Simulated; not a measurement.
# Timings for C2H8OSSi: PBE, CCSD(T) and more

C2H8OSSi (SMILES C[SiH](O)CS) has 13 atoms, and is taken here as neutral and with spin multiplicity 1. A run at the CCSD(T)/def2-TZVPP level (289 basis functions) finished in 3.8 min, on 4 threads of an Arm Neoverse V2. Every run below took under five minutes.

Neighbour distances include: Si–O 1.65 Å, C–S 1.82 Å, Si–C 1.86 to 1.88 Å, S–H 1.34 Å. Single points, run with an electronic-structure code. Each run used 4 threads of an Arm Neoverse V2.

| Method | Basis | Energy (hartree) | Correlation energy (hartree) | HOMO–LUMO gap (eV) | Dipole (D) | Wall time | Notes |
| --- | --- | --- | --- | --- | --- | --- | --- |
| PBE-D4 | def2-TZVPP (289 functions) | −843.58058 | – | 5.05 | 1.57 | 2.8 s | also forces |
| r²SCAN-D4 | def2-TZVPP (289 functions) | −843.95360 | – | 5.62 | 1.60 | 5.5 s | also forces |
| PBE0-D4 | def2-TZVPP (289 functions) | −843.65865 | – | 7.21 | – | 3.5 s |  |
| ωB97M-V | def2-TZVPP (289 functions) | −843.97528 | – | 11.15 | 1.58 | 13 s | also forces |
| ωB97X-V | def2-TZVPP (289 functions) | −843.93863 | – | 11.62 | – | 8.5 s |  |
| B2PLYP | def2-TZVPP (289 functions) | −843.71611 | – | – | – | 6.0 s | 13 frozen orbitals |
| MP2 | def2-QZVPP (551 functions) | −842.87155 | −0.96617 | – | – | 27 s | 13 frozen orbitals |
| CCSD(T) | def2-TZVPP (289 functions) | −842.86904 | −0.99177 | – | – | 3.8 min | 13 frozen orbitals |

At the same numerical settings on the same kind of machine, r²SCAN-D4/def2-TZVPP took about 2.0 times as long as PBE-D4/def2-TZVPP, and ωB97M-V/def2-TZVPP about 4.5 times. No ratio to PBE-D4/def2-TZVPP is drawn for the other higher levels, since the runs differ in settings.

The CCSD(T)/def2-TZVPP run was launched with `dft run in.yaml --threads 4 --pin off --events-out ev --progress --plain --max-ram 10444MiB`.

Times are wall-clock times, each measured once on a shared host, where other jobs can slow it. The program was a development build of December 2026, and later builds may differ in speed. Unless noted, its times include a search for a lower state from other starts. The results hold for the settings shown, and need not be converged.
